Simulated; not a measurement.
# What PBE and SC-NEVPT2 cost for Zr2

Zr2 has 2 atoms, and is taken here as neutral and with spin multiplicity 5, which need not be its ground state. A run at the SC-NEVPT2(8,11)/def2-SVP level (62 basis functions) needed 2.5 min, on 1 thread of an Arm Neoverse V2. Every run below took under five minutes.

Neighbour distances: Zr–Zr 2.39 Å. Single points, run with an electronic-structure code. Settings: core potential.

| Method | Basis | Energy (hartree) | Correlation energy (hartree) | Wall time | Hardware | Notes |
| --- | --- | --- | --- | --- | --- | --- |
| PBE | def2-SVP (62 functions) | −93.89530 | – | 35 s | 1 thread, Arm Neoverse V2 | unrestricted |
| r²SCAN | def2-SVP (62 functions) | −93.89707 | – | 68 s | 1 thread, Arm Neoverse V2 | unrestricted |
| HF | def2-SVP (62 functions) | −92.83936 | – | 11 s | 1 thread, Arm Neoverse V2 | unrestricted |
| B3LYP | def2-SVP (62 functions) | −93.88092 | – | 42 s | 1 thread, Arm Neoverse V2 | unrestricted |
| PBE0 | def2-SVP (62 functions) | −93.82439 | – | 28 s | 1 thread, Arm Neoverse V2 | unrestricted |
| ωB97M-V | def2-SVP (62 functions) | −93.65188 | – | 1.8 min | 1 thread, Arm Neoverse V2 | unrestricted |
| PBE-QIDH | def2-SVP (62 functions) | −93.50649 | – | 63 s | 1 thread, Arm Neoverse V2 | 8 frozen orbitals; unrestricted |
| RPA@PBE | def2-SVP (62 functions) | −93.10883 | −0.36698 | 59 s | 1 thread, Arm Neoverse V2 | 8 frozen orbitals; unrestricted |
| RPA@PBE | def2-TZVPP (112 functions) | −93.18838 | −0.41902 | 13 s | 1 × NVIDIA H100 + 2 threads, AMD EPYC 7R13 (Zen 3) | 8 frozen orbitals; unrestricted |
| SC-NEVPT2(8,11) | def2-SVP (62 functions) | −92.97989 | – | 2.5 min | 1 thread, Arm Neoverse V2 | frozen core; restricted open-shell |

No ratio to PBE/def2-SVP is drawn for the higher levels, because of different hardware or settings or searches for a lower state. ⟨S²⟩ of the unrestricted determinant reaches 7.32, against 6.00 for a pure spin state.

The SC-NEVPT2(8,11)/def2-SVP run was launched with `dft run in.yaml --threads 1 --pin off --events-out ev --progress --plain --max-ram 2393MiB`.

Times are wall-clock times, each measured once on a shared host, where other jobs can slow it. Other jobs may have used the GPU too. The program was a development build of December 2026, and later builds may differ in speed. Unless noted, its times include a search for a lower state from other starts. The results hold for the settings shown, and need not be converged.
